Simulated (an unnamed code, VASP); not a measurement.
# MgHgSe2: results and run times by method

The system is a crystal of composition MgHgSe2. A run at the G₀W₀@PBE level (4 atoms, 4×4×4 k mesh) took 23 min in the unnamed code, on 2 threads of an Arm Neoverse V2.

Cell: 4 atoms, space group R3m, edges of 7.383 Å, angles of 33.9°, 27.88 Å³ per atom. Single points, computed with the unnamed code. Settings: no spin polarisation.

| Method | Basis | k mesh | Gap (eV) | Pressure (GPa) | Largest force (eV/Å) | Wall time | Hardware | Notes |
| --- | --- | --- | --- | --- | --- | --- | --- | --- |
| PBE | PAW, 420 eV | 8×8×8 | 0.29 | 1.4 | 0.046 | 12 s | 2 threads, Arm Neoverse V2 | also forces, stress and bands on a path |
| r²SCAN | PAW, 500 eV | 6×6×6 | 0.64 | 0.0 | 0.003 | 14 s | 2 threads, Arm Neoverse V2 | also forces and stress |
| HSE06 | PAW, 420 eV | 4×4×4 | 1.10 | 0.0 | 0.062 | 84 s | 4 threads, Arm Neoverse V1 | also forces, stress and bands on a path |
| G₀W₀@PBE | PAW, 420 eV | 4×4×4 | 0.74 | – | – | 23 min | 2 threads, Arm Neoverse V2 | 419 empty bands; screening to 140 eV; contour deformation |

No ratio to PBE is drawn for r²SCAN, HSE06 or G₀W₀@PBE, since the runs differ in hardware or settings. The 0.74 eV of G₀W₀@PBE is a quasiparticle gap; its starting point has 0.27 eV.

The cell is the same as above. Single points, computed with VASP 6.6.1. Settings: no spin polarisation.

| Method | Basis | k mesh | Gap (eV) | Pressure (GPa) | Largest force (eV/Å) | Hardware | Notes |
| --- | --- | --- | --- | --- | --- | --- | --- |
| PBE | PAW (Hg, Mg, Se), 600 eV | 4×4×4 | 0.27 | 1.6 | 0.115 | 1 MPI rank, Intel Xeon (Emerald Rapids) | also forces and stress |
| r²SCAN | PAW (Hg, Mg, Se), 660 eV | 8×8×8 | 0.63 | 0.0 | 0.043 | 1 MPI rank, Intel Xeon | also forces and stress |
| G₀W₀@PBE | PAW (Hg_sv_GW, Mg_GW, Se_GW), 500 eV | 4×4×4 | 0.79 | – | – | 1 MPI rank, Intel Xeon | 198 bands; screening to 80 eV; PRECFOCK = Fast |

The 0.79 eV of G₀W₀@PBE is a quasiparticle gap; its starting point has 0.26 eV.

Starting cell: 4 atoms, space group R3m, edges of 7.453 Å, angles of 33.9°, 28.72 Å³ per atom. Relaxation of cell and atoms, computed with the unnamed code. Settings: plane waves to 500 eV with PAW; a 6×6×6 k mesh; no spin polarisation. r²SCAN took 60 s on 2 threads of an Arm Neoverse V2. Result: relaxed volume 27.88 Å³/atom, gap 0.64 eV.

The G₀W₀@PBE (unnamed code) run was launched with `dft run input.yaml --threads 2 --pin off --max-ram 3686MiB --backend cpu --events-out ev --progress --plain --runs-dir out`.

Times are wall-clock times, each measured once on a shared host, where other jobs can slow it. The unnamed code was a development build of December 2026, and later builds may differ in speed. Gaps are read on the k mesh, which can miss the band edges. The results hold for the settings shown, and need not be converged.
